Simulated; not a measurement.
# What PBE and RPA@PBE cost for As7

As7 has 7 atoms, and is taken here with a charge of −1 and with spin multiplicity 1. A run at the RPA@PBE/def2-SVPD level (266 basis functions) needed 13 s, on 4 threads of an AMD EPYC 9B45 (Zen 5), building on an earlier run. Every run below took under a minute.

Neighbour distances: As–As 2.38 to 2.59 Å. Single points, run with an electronic-structure code. Settings: no search from other starts. Each one ran with 4 threads of an AMD EPYC 9B45 (Zen 5).

| Method | Basis | Energy (hartree) | Correlation energy (hartree) | HOMO–LUMO gap (eV) | Wall time | Notes |
| --- | --- | --- | --- | --- | --- | --- |
| PBE-D4 | def2-SVPD (266 functions) | −15647.19189 | – | 1.89 | 3.1 s | started from an earlier run |
| r²SCAN-D4 | def2-SVP (224 functions) | −15649.46015 | – | 2.16 | 3.7 s | started from an earlier run |
| HF | 6-31G (189 functions) | −15637.06807 | – | 7.35 | 3.1 s |  |
| B3LYP-D4 | 6-31G (189 functions) | −15649.15009 | – | 2.95 | 3.8 s |  |
| PBE0-D4 | def2-SVPD (266 functions) | −15647.61722 | – | 3.22 | 8.0 s | started from an earlier run |
| MP2 | def2-SVPD (266 functions) | −15639.32958 | −1.68610 | – | 11 s | 63 frozen orbitals; started from an earlier run |
| RPA@PBE | def2-SVPD (266 functions) | −15639.85481 | −2.33490 | – | 13 s | 63 frozen orbitals; started from an earlier run |

On like hardware and at like settings, B3LYP-D4/6-31G took about 1.2 times as long as HF/6-31G. No ratio to HF/6-31G is drawn for PBE0-D4/def2-SVPD, MP2/def2-SVPD or RPA@PBE/def2-SVPD, since the runs differ in settings.

The RPA@PBE/def2-SVPD run was launched with `dft run in.yaml --threads 4 --pin off --events-out ev --progress --plain --max-ram 4787MiB`.

Each time is the wall time of a single run on a host shared with other jobs, which makes it rough. The times of the program are those of a development build of December 2026. Results belong to these settings; their convergence is not shown here.
